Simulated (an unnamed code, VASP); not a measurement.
# Cd4Te3Se at 4 levels of theory: results, times and hardware

The system is a crystal of composition Cd4Te3Se. A run at the HSE06 level (8 atoms, 2×2×2 k mesh) took 69 s in the unnamed code, on one NVIDIA H100 GPU and 2 threads of an AMD EPYC 7R13 (Zen 3).

Cell: 8 atoms, space group P-43m, edges of 6.454 Å, angles of 90°, 33.61 Å³ per atom. Single points with forces, stress, bands on a path and fields on a grid, computed with the unnamed code. Settings: no spin polarisation.
- PBE (plane waves to 420 eV with PAW; 4×4×4 mesh): 29 s on 2 threads of an AMD EPYC 7R13 (Zen 3); gap 0.54 eV, pressure 1.1 GPa, largest force 0.020 eV/Å
- r²SCAN (plane waves to 500 eV with PAW; 4×4×4 mesh): 17 s on 2 threads of an AMD EPYC 7R13 (Zen 3); gap 1.02 eV, pressure 0.0 GPa, largest force 0.005 eV/Å
- HSE06 (plane waves to 420 eV with PAW; 2×2×2 mesh): 69 s on one NVIDIA H100 GPU and 2 threads of an AMD EPYC 7R13 (Zen 3); gap 1.41 eV, pressure 0.3 GPa, largest force 0.027 eV/Å
- PBE0 (plane waves to 420 eV with PAW; 2×2×2 mesh): 30 s on one NVIDIA H100 GPU and 2 threads of an AMD EPYC 7R13 (Zen 3); gap 2.05 eV, pressure 0.1 GPa, largest force 0.028 eV/Å

No ratio to PBE is drawn for r²SCAN, HSE06 or PBE0, since the runs differ in hardware or settings.

Starting cell: 8 atoms, space group P-43m, edges of 6.514 Å, angles of 90°, 34.55 Å³ per atom. Relaxation of cell and atoms, computed with VASP 6.6.1. Settings: plane waves to 550 eV with PAW (Cd, Se, Te); a 4×4×4 k mesh; no spin polarisation. r²SCAN result: relaxed volume 33.67 Å³/atom, gap 1.01 eV.

r²SCAN includes a first relaxation with PBE.

Each step of the r²SCAN (VASP) run was launched with `mpirun -np 1 vasp_std > vasp.out`.

Times are wall-clock times, each measured once on a shared host, where other jobs can slow it. Other jobs may have used the GPU too. The unnamed code was a development build of December 2026, and later builds may differ in speed. Gaps are read on the k mesh, which can miss the band edges. The results hold for the settings shown, and need not be converged.
